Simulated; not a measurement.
# The cost of calculations on C4H10AlB

C4H10AlB has 16 atoms, and is taken here as neutral and with spin multiplicity 1. A run at the CCSD(T)/def2-SVP level (138 basis functions) needed 17 s, on 4 threads of an Arm Neoverse V1. Every run below took under a minute.

Neighbour distances include: Al–C 2.09 to 2.20 Å, C–C 1.38 to 1.50 Å, B–C 1.51 Å, Al–H 1.59 Å. Single points, run with an electronic-structure code. Each one ran with 4 threads of an Arm Neoverse V1.

| Method | Basis | Energy (hartree) | Correlation energy (hartree) | Wall time | Notes |
| --- | --- | --- | --- | --- | --- |
| MP2 | def2-TZVPP (337 functions) | −424.79829 | −0.86896 | 8.4 s | 10 frozen orbitals |
| CCSD(T) | def2-SVP (138 functions) | −424.46261 | −0.81418 | 17 s | 10 frozen orbitals |

No cost ratio is given, since the runs differ in settings.

Another geometry was used too. Neighbour distances include: Al–C 2.04 to 2.30 Å, C–C 1.34 to 1.49 Å, B–C 1.52 Å, Al–H 1.54 Å. Single point, computed with an electronic-structure code. Settings: def2-SVP (138 functions); no search from other starts. r²SCAN-D4 took 2.1 s on 4 threads of an Arm Neoverse V1. Result: energy −425.31809 hartree.

The CCSD(T)/def2-SVP run was launched with `dft run input.yaml --threads 4 --pin off --max-ram 7830MiB --events-out events.jsonl --progress --plain --runs-dir runs`.

Times are wall-clock times, each measured once on a host shared with other jobs, which makes it rough. The times of the program are those of a development build of December 2026. Unless noted, its times include a search for a lower state from other starts. The results hold for the settings shown, and need not be converged.
